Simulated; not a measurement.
# The cost of calculations on C2H3Si2

C2H3Si2 (SMILES [Si]=C=[C-][SiH3]) has 7 atoms, and is taken here with a charge of −1 and with spin multiplicity 3, which need not be its ground state. A run at the r²SCAN-D4/def2-SVPD level (112 basis functions) finished in 4.8 s, on 2 threads of an Intel Xeon at 2.5 GHz (Skylake/Cascade Lake). Every run below took under ten seconds.

Neighbour distances: Si–C 1.77 to 1.78 Å, C–C 1.26 Å, Si–H 1.52 Å. Single points, run with an electronic-structure code. Settings: unrestricted. Each run used 2 threads of an Intel Xeon at 2.5 GHz (Skylake/Cascade Lake).
- r²SCAN-D4 (def2-SVPD, 112 functions; no search from other starts): 4.8 s; energy −656.59490 hartree
- HF (STO-3G, 31 functions): 0.45 s; energy −647.44771 hartree

No ratio is drawn from the two times, since the runs differ in settings. The highest filled level lies above zero in at least one run, where the extra charge is then held only by the finite basis. ⟨S²⟩ of the unrestricted determinant reaches 2.36, against 2.00 for a pure spin state.

The r²SCAN-D4/def2-SVPD run was launched with `dft run input.yaml --threads 2 --pin off --max-ram 4350MiB --events-out events.jsonl --progress --plain --runs-dir runs`.

Each time is the wall time of a single run on a host shared with other jobs, which makes it rough. The program was a development build of December 2026, and later builds may differ in speed. Unless noted, its times include a search for a lower state from other starts. The results hold for the settings shown, and need not be converged.
